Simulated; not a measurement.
# How long does CCSD(T) take for C2H4BS?

C2H4BS has 8 atoms, and is taken here with a charge of +1 and with spin multiplicity 1. A run at the CCSD(T)/def2-TZVPP level (191 basis functions) finished in 47 s, on 2 threads of an Arm Neoverse V1. Every run below took under a minute.

Neighbour distances: C–S 1.62 Å, B–S 1.78 Å, B–C 1.38 Å, C–H 1.08 to 1.09 Å. Single points, run with an electronic-structure code. Settings: def2-TZVPP (191 functions). Each run used 2 threads of an Arm Neoverse V1.

| Method | Energy (hartree) | Correlation energy (hartree) | HOMO–LUMO gap (eV) | Wall time | Notes |
| --- | --- | --- | --- | --- | --- |
| PBE-D4 | −501.02467 | – | – | 2.1 s |  |
| r²SCAN-D4 | −501.24273 | – | – | 4.2 s |  |
| B3LYP-D4 | −501.36772 | – | – | 2.5 s |  |
| PBE0-D4 | −501.05994 | – | 3.25 | 2.7 s |  |
| ωB97M-V | −501.25203 | – | – | 8.0 s |  |
| CCSD(T) | −500.61079 | −0.64567 | – | 47 s | 8 frozen orbitals |

With matching settings and hardware, r²SCAN-D4 took about 2.0 times as long as PBE-D4, ωB97M-V about 3.9 times and CCSD(T) about 23 times.

The CCSD(T) run was launched with `dft run in.yaml --threads 2 --pin off --events-out ev --progress --plain --max-ram 4352MiB`.

Each time is the wall time of a single run on a shared host, where other jobs can slow it. The program was a development build of December 2026, and later builds may differ in speed. Unless noted, its times include a search for a lower state from other starts. The results hold for the settings shown, and need not be converged.
